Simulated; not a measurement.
# What PBE and CCSD(T) cost for NaGeH4

NaGeH4 (SMILES [GeH4].[Na+]) has 6 atoms, and is taken here with a charge of +1 and with spin multiplicity 1. A run at the CCSD(T)/def2-TZVPPD level (157 basis functions) finished in 33 s, on 2 threads of an Arm Neoverse V1. Every run below took under a minute.

Neighbour distances: Ge–H 1.53 to 1.58 Å. No bond of normal length joins Na and GeH4, which come within 2.91 Å. Single points, run with an electronic-structure code. Settings: def2-TZVPPD (157 functions). Each run used 2 threads of an Arm Neoverse V1.

| Method | Energy (hartree) | Correlation energy (hartree) | HOMO–LUMO gap (eV) | Wall time | Notes |
| --- | --- | --- | --- | --- | --- |
| PBE-D4 | −2241.03525 | – | – | 1.8 s |  |
| r²SCAN-D4 | −2241.43957 | – | – | 3.6 s |  |
| B3LYP-D4 | −2241.54971 | – | – | 2.7 s |  |
| PBE0-D4 | −2241.11227 | – | 6.79 | 2.2 s |  |
| ωB97M-V | −2241.32921 | – | – | 9.5 s |  |
| CCSD(T) | −2239.83383 | −0.47607 | – | 33 s | 10 frozen orbitals |

On like hardware and at like settings, r²SCAN-D4 took about 2.0 times as long as PBE-D4, ωB97M-V about 5.3 times and CCSD(T) about 18 times.

The CCSD(T) run was launched with `dft run in.yaml --threads 2 --pin off --events-out ev --progress --plain --max-ram 5222MiB`.

Times are wall-clock times, each measured once on a shared host, where other jobs can slow it. The program was a development build of December 2026, and later builds may differ in speed. Unless noted, its times include a search for a lower state from other starts. Results belong to these settings; their convergence is not shown here.
